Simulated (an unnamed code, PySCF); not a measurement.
What PBE and CCSD(T) cost for CH6O3Si

CH6O3Si has 11 atoms, and is taken here as neutral and with spin multiplicity 1. A run at the CCSD(T)/def2-TZVPP level (250 basis functions) took 21 s in the unnamed code, on 8 threads of an Intel Xeon 6975P-C (Granite Rapids).

Neighbour distances: Si–O 1.67 to 1.68 Å, C–O 1.43 Å, O–H 0.96 Å, C–H 1.09 Å. No bond of normal length joins SiH2O2 and CH4O, which come within 2.26 Å. The geometry need not be a minimum. Single points, computed with the unnamed code. Hardware for each run: 8 threads of an Intel Xeon 6975P-C (Granite Rapids).

Method     Basis                       Energy (hartree)  Correlation energy (hartree)  HOMO–LUMO gap (eV)  Wall time  Notes
LDA        def2-TZVPP (250 functions)  −553.91615        –                             –                   0.50 s
PBE-D4     def2-TZVPP (250 functions)  −556.63473        –                             –                   0.70 s
B97M-V     def2-TZVPP (250 functions)  −556.92602        –                             –                   2.1 s
r²SCAN-D4  def2-TZVPP (250 functions)  −556.90875        –                             –                   1.2 s
HF         STO-3G (35 functions)       −548.01563        –                             –                   0.10 s
B3LYP-D4   def2-TZVPP (250 functions)  −557.11142        –                             –                   0.85 s
PBE0-D4    def2-TZVPP (250 functions)  −556.66306        –                             6.16                1.0 s
ωB97M-V    def2-TZVPP (250 functions)  −556.96622        –                             –                   2.0 s
B2PLYP     def2-TZVPP (250 functions)  −556.77146        –                             –                   1.9 s      9 frozen orbitals
MP2        def2-QZVPP (478 functions)  −556.19374        −1.10011                      –                   6.5 s      9 frozen orbitals
RPA@PBE    def2-TZVPP (250 functions)  −556.62152        −1.61295                      –                   1.9 s      9 frozen orbitals
CCSD(T)    def2-TZVPP (250 functions)  −556.15945        −1.08798                      –                   21 s       9 frozen orbitals

With matching settings and hardware, B2PLYP/def2-TZVPP took about as long as B97M-V/def2-TZVPP, RPA@PBE/def2-TZVPP about as long and CCSD(T)/def2-TZVPP about 9.5 times as long. No ratio to B97M-V/def2-TZVPP is drawn for B3LYP-D4/def2-TZVPP or MP2/def2-QZVPP, because of different settings or a very short run.

Another geometry was used too. Neighbour distances include: Si–O 1.65 to 1.66 Å, C–O 1.40 Å, Si–H 1.48 Å, O–H 0.96 Å. NMR calculations, computed with PySCF 2.14.0 (with in-house routines). Settings: pcSseg-2 (271 functions); density fitting. Hardware for each run: 1 thread of an Arm Neoverse V1.

Method  Mean C shielding (ppm)  Mean H shielding (ppm)  HOMO–LUMO gap (eV)
PBE     124.8                   27.89                   6.34
B3LYP   125.7                   28.17                   8.12

The CCSD(T)/def2-TZVPP run was launched with:
    dft run in.yaml --threads 8 --pin off --events-out ev --progress --plain --max-ram 19148MiB

Each time is the wall time of a single run on a host shared with other jobs, which makes it rough. The times of the unnamed code are those of a development build of December 2026. Unless noted, its times include a search for a lower state from other starts. The results hold for the settings shown, and need not be converged.
